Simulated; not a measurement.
# How long does CCSD(T) take for Al2BH5O?

Al2BH5O has 9 atoms, and is taken here as neutral and with spin multiplicity 1. A run at the CCSD(T)/def2-TZVPP level (216 basis functions) needed 95 s, on 2 threads of an Arm Neoverse V1. Every run below took under five minutes.

Neighbour distances include: Al–Al 2.69 Å, Al–O 1.94 Å, Al–B 2.10 Å, Al–H 1.62 Å. Single points, computed with an electronic-structure code. Settings: def2-TZVPP (216 functions). Hardware for each run: 2 threads of an Arm Neoverse V1.
- PBE-D4: 4.1 s; energy −587.50165 hartree
- r²SCAN-D4: 7.5 s; energy −587.77831 hartree
- B3LYP-D4: 3.9 s; energy −587.95974 hartree
- PBE0-D4: 4.1 s; energy −587.54812 hartree, HOMO–LUMO gap 2.25 eV
- ωB97M-V: 15 s; energy −587.80389 hartree
- CCSD(T) (12 frozen orbitals): 95 s; energy −586.81387 hartree, correlation energy −0.57474 hartree

On like hardware and at like settings, r²SCAN-D4 took about 1.8 times as long as PBE-D4, ωB97M-V about 3.5 times and CCSD(T) about 23 times.

The CCSD(T) run was launched with `dft run in.yaml --threads 2 --pin off --events-out ev --progress --plain --max-ram 4352MiB`.

Each time is the wall time of a single run on a host shared with other jobs, which makes it rough. The times of the program are those of a development build of December 2026. Unless noted, its times include a search for a lower state from other starts. Results belong to these settings; their convergence is not shown here.
